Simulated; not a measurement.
# What BLYP and B2PLYP cost for CH8GeOSi

CH8GeOSi has 12 atoms, and is taken here with a charge of +1 and with spin multiplicity 2. A run at the B2PLYP/cc-pVTZ level (249 basis functions) took 34 s, on 4 threads of an Arm Neoverse V1. Every run below took under a minute.

Neighbour distances include: Ge–Si 2.39 Å, Si–O 1.65 Å, C–O 1.41 Å, Ge–H 1.54 Å. Single points, run with an electronic-structure code. Settings: unrestricted. Each one ran with 4 threads of an Arm Neoverse V1.

| Method | Basis | Energy (hartree) | Wall time | Notes |
| --- | --- | --- | --- | --- |
| BLYP | x2c-TZVPPall (264 functions) | −2506.90597 | 7.5 s | density fitting; also forces |
| ωB97M-V | cc-pVTZ (249 functions) | −2484.19114 | 32 s | also forces |
| B2PLYP | cc-pVTZ (249 functions) | −2483.79743 | 34 s | 16 frozen orbitals |

No ratio to BLYP/x2c-TZVPPall is drawn for ωB97M-V/cc-pVTZ or B2PLYP/cc-pVTZ, since the runs differ in settings.

The B2PLYP/cc-pVTZ run was launched with `dft run in.yaml --threads 4 --pin off --events-out ev --progress --plain --max-ram 10444MiB`.

Each time is the wall time of a single run on a host shared with other jobs, which makes it rough. The times of the program are those of a development build of December 2026. Unless noted, its times include a search for a lower state from other starts. Results belong to these settings; their convergence is not shown here.
